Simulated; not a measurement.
# How long does r²SCAN take for CH2AlSi?

CH2AlSi (SMILES [C]1=[Si+][AlH2-]1) has 5 atoms, and is taken here as neutral and with spin multiplicity 2. A run at the r²SCAN-D4/def2-SVP level (60 basis functions) took 4.8 s, on 1 thread of an Arm Neoverse V1.

Neighbour distances: Al–Si 2.67 Å, Si–C 1.74 Å, Al–C 1.96 Å, Al–H 1.56 to 1.57 Å. Single points, computed with an electronic-structure code. Settings: unrestricted. Each run used 1 thread of an Arm Neoverse V1.
- r²SCAN-D4 (def2-SVP, 60 functions; no search from other starts): 4.8 s; energy −570.78280 hartree
- HF (STO-3G, 25 functions): 0.62 s; energy −562.99531 hartree

No ratio is drawn from the two times, since the runs differ in settings. ⟨S²⟩ of the unrestricted determinant reaches 1.52, against 0.75 for a pure spin state.

The r²SCAN-D4/def2-SVP run was launched with `dft run input.yaml --threads 1 --pin off --max-ram 2610MiB --events-out events.jsonl --progress --plain --runs-dir runs`.

Each time is the wall time of a single run on a shared host, where other jobs can slow it. The times of the program are those of a development build of December 2026. Unless noted, its times include a search for a lower state from other starts. Results belong to these settings; their convergence is not shown here.
